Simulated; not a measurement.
# CH3BSTe: results and run times by method

CH3BSTe (SMILES [TeH]B1CS1) has 7 atoms, and is taken here as neutral and with spin multiplicity 1. A run at the CCSD(T)/def2-TZVPP level (196 basis functions) finished in 97 s, on 2 threads of an Arm Neoverse V2.

Neighbour distances include: B–Te 2.10 Å, C–S 1.86 Å, B–S 1.75 Å, B–C 1.53 Å. Single points, computed with an electronic-structure code. Settings: core potential. Each run used 2 threads of an Arm Neoverse V2.

| Method | Basis | Energy (hartree) | Correlation energy (hartree) | HOMO–LUMO gap (eV) | Dipole (D) | Wall time | Notes |
| --- | --- | --- | --- | --- | --- | --- | --- |
| LDA | def2-TZVPP (196 functions) | −728.61901 | – | 3.79 | – | 1.2 s |  |
| BLYP-D4 | def2-TZVPP (196 functions) | −730.95124 | – | 3.86 | – | 2.1 s |  |
| B97M-V | def2-TZVPP (196 functions) | −730.93056 | – | 4.40 | – | 11 s |  |
| r²SCAN-D4 | def2-TZVPP (196 functions) | −731.06507 | – | 4.33 | 1.36 | 5.5 s | also forces |
| HSE06-D4 | def2-TZVPP (196 functions) | −730.80708 | – | 4.94 | – | 3.3 s |  |
| PBE0-D4 | def2-TZVPP (196 functions) | −730.82061 | – | 5.70 | – | 3.2 s |  |
| ωB97X-V | def2-TZVPP (196 functions) | −730.92887 | – | 9.93 | – | 9.0 s |  |
| PBE-QIDH | def2-TZVPP (196 functions) | −730.55338 | – | – | – | 6.0 s | 11 frozen orbitals |
| MP2 | def2-QZVPP (356 functions) | −729.98130 | −1.09534 | – | – | 17 s | 11 frozen orbitals |
| RPA@PBE | def2-TZVPP (196 functions) | −730.15255 | −1.32809 | – | – | 5.5 s | 11 frozen orbitals |
| CCSD(T) | def2-TZVPP (196 functions) | −729.81412 | −0.94336 | – | – | 97 s | 11 frozen orbitals |

At the same numerical settings on the same kind of machine, PBE-QIDH/def2-TZVPP took about 4.8 times as long as LDA/def2-TZVPP, RPA@PBE/def2-TZVPP about 4.4 times and CCSD(T)/def2-TZVPP about 77 times. No ratio to LDA/def2-TZVPP is drawn for r²SCAN-D4/def2-TZVPP or MP2/def2-QZVPP, since the runs differ in settings.

The CCSD(T)/def2-TZVPP run was launched with `dft run in.yaml --threads 2 --pin off --events-out ev --progress --plain --max-ram 4352MiB`.

Each time is the wall time of a single run on a host shared with other jobs, which makes it rough. The times of the program are those of a development build of December 2026. Unless noted, its times include a search for a lower state from other starts. The results hold for the settings shown, and need not be converged.
